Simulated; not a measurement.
# Timings for C2H6BCl3O: LDA, CCSD(T) and more

C2H6BCl3O (SMILES C[O+](C)[B-](Cl)(Cl)Cl) has 13 atoms, and is taken here as neutral and with spin multiplicity 1. A run at the CCSD(T)/def2-SVP level (140 basis functions) finished in 19 s, on 4 threads of an Arm Neoverse V2. Every run below took under a minute.

Neighbour distances: B–Cl 1.81 to 1.83 Å, C–O 1.44 Å, B–O 1.62 Å, C–H 1.08 to 1.09 Å. Single points, computed with an electronic-structure code. Each run used 4 threads of an Arm Neoverse V2.

| Method | Basis | Energy (hartree) | Correlation energy (hartree) | HOMO–LUMO gap (eV) | Dipole (D) | Wall time | Notes |
| --- | --- | --- | --- | --- | --- | --- | --- |
| LDA | def2-TZVPP (334 functions) | −1554.70610 | – | 6.08 | – | 2.4 s |  |
| revPBE-D4 | def2-TZVPP (334 functions) | −1560.44650 | – | 6.29 | – | 3.8 s |  |
| B97M-V | def2-TZVPP (334 functions) | −1560.36029 | – | 7.02 | – | 17 s |  |
| r²SCAN-D4 | def2-TZVPP (334 functions) | −1560.53630 | – | 6.98 | 6.00 | 8.5 s | also forces |
| HSE06-D4 | def2-TZVPP (334 functions) | −1560.03594 | – | 7.90 | – | 7.0 s |  |
| PBE0-D4 | def2-TZVPP (334 functions) | −1560.07009 | – | 8.68 | – | 6.5 s |  |
| r²SCANh-D4 | def2-TZVPP (334 functions) | −1560.52499 | – | 7.87 | – | 11 s |  |
| PBE-QIDH | def2-TZVPP (334 functions) | −1559.79075 | – | – | – | 11 s | 19 frozen orbitals |
| MP2 | def2-TZVPP (334 functions) | −1558.76961 | −1.28011 | – | – | 7.5 s | 19 frozen orbitals |
| RPA@PBE | def2-TZVPP (334 functions) | −1559.48894 | −2.07891 | – | – | 12 s | 19 frozen orbitals |
| CCSD(T) | def2-SVP (140 functions) | −1557.89136 | −1.06900 | – | – | 19 s | 19 frozen orbitals |

At the same numerical settings on the same kind of machine, PBE-QIDH/def2-TZVPP took about 4.7 times as long as LDA/def2-TZVPP, MP2/def2-TZVPP about 3.2 times and RPA@PBE/def2-TZVPP about 4.9 times. No ratio to LDA/def2-TZVPP is drawn for r²SCAN-D4/def2-TZVPP or CCSD(T)/def2-SVP, since the runs differ in settings.

The CCSD(T)/def2-SVP run was launched with `dft run in.yaml --threads 4 --pin off --events-out ev --progress --plain --max-ram 11315MiB`.

Times are wall-clock times, each measured once on a host shared with other jobs, which makes it rough. The program was a development build of December 2026, and later builds may differ in speed. Unless noted, its times include a search for a lower state from other starts. The results hold for the settings shown, and need not be converged.
